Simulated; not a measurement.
# Rb2S3: results and run times by method

The system is a crystal of composition Rb2S3. A relaxation of cell and atoms at the r²SCAN+rVV10 level (10 atoms, 6×6×4 k mesh) needed 2.3 min, on 4 threads of an Intel Xeon 6975P-C (Granite Rapids). Every run below took under five minutes.

Starting cell: 10 atoms, space group C2/m, edges of 10.004, 10.004 and 7.964 Å, angles of 108°, 108° and 28.4°, 35.93 Å³ per atom. Relaxation of cell and atoms, computed with an electronic-structure code. Further output: fields on a grid. Settings: plane waves to 500 eV with PAW; a 6×6×4 k mesh; no spin polarisation. r²SCAN+rVV10 took 2.3 min on 4 threads of an Intel Xeon 6975P-C (Granite Rapids). Result: relaxed volume 36.27 Å³/atom, no gap.

Starting cell: 10 atoms, space group C2/m, edges of 9.022, 9.022 and 8.296 Å, angles of 103.4°, 103.4° and 27.9°, 30.66 Å³ per atom. Relaxation of cell and atoms, computed with an electronic-structure code. Settings: plane waves to 420 eV with PAW; a 6×6×4 k mesh; no spin polarisation. PBEsol took 2.7 min on 4 threads of an Intel Xeon 6975P-C (Granite Rapids). Result: relaxed volume 35.93 Å³/atom, no gap.

The r²SCAN+rVV10 run was launched with `dft run input.yaml --threads 4 --pin off --max-ram 4608MiB --backend cpu --events-out ev --progress --plain --runs-dir out`.

Times are wall-clock times, each measured once on a host shared with other jobs, which makes it rough. The times of the program are those of a development build of December 2026. The results hold for the settings shown, and need not be converged.
